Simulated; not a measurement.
# C2H6In at 11 levels of theory: results, times and hardware

C2H6In (SMILES [CH2][InH][CH3]) has 9 atoms, and is taken here as neutral and with spin multiplicity 2. A run at the CCSD(T)/def2-TZVPP level (196 basis functions) finished in 3.7 min, on 4 threads of an Arm Neoverse V1. Every run below took under five minutes.

Neighbour distances: In–C 2.13 to 2.15 Å, In–H 1.73 Å, C–H 1.09 Å. Single points, run with an electronic-structure code. Settings: unrestricted; core potential. Each one ran with 4 threads of an Arm Neoverse V1.

| Method | Basis | Energy (hartree) | Correlation energy (hartree) | Dipole (D) | Wall time | Notes |
| --- | --- | --- | --- | --- | --- | --- |
| PBE | def2-TZVPP (196 functions) | −269.77615 | – | – | 2.3 s |  |
| revPBE-D4 | def2-TZVPP (196 functions) | −269.93774 | – | – | 2.3 s |  |
| B97M-V | def2-TZVPP (196 functions) | −269.90080 | – | – | 11 s |  |
| r²SCAN-D4 | def2-TZVPP (196 functions) | −269.91907 | – | 0.61 | 5.5 s | also forces |
| BHLYP-D4 | def2-TZVPP (196 functions) | −269.77266 | – | – | 3.7 s |  |
| HSE06-D4 | def2-TZVPP (196 functions) | −269.79091 | – | – | 3.5 s |  |
| PBE0-D4 | def2-TZVPP (196 functions) | −269.79812 | – | – | 3.1 s |  |
| B2PLYP | def2-TZVPP (196 functions) | −269.60078 | – | – | 4.9 s | 6 frozen orbitals |
| MP2 | def2-QZVPP (376 functions) | −269.23129 | −0.82960 | – | 19 s | 6 frozen orbitals |
| RPA@PBE | def2-TZVPP (196 functions) | −269.36695 | −1.01032 | – | 6.5 s | 6 frozen orbitals |
| CCSD(T) | def2-TZVPP (196 functions) | −269.07025 | −0.67381 | – | 3.7 min | 6 frozen orbitals |

No ratio to PBE/def2-TZVPP is drawn for the higher levels, because of different settings or searches for a lower state.

The CCSD(T)/def2-TZVPP run was launched with `dft run in.yaml --threads 4 --pin off --events-out ev --progress --plain --max-ram 10444MiB`.

Times are wall-clock times, each measured once on a shared host, where other jobs can slow it. The times of the program are those of a development build of December 2026. Unless noted, its times include a search for a lower state from other starts. Results belong to these settings; their convergence is not shown here.
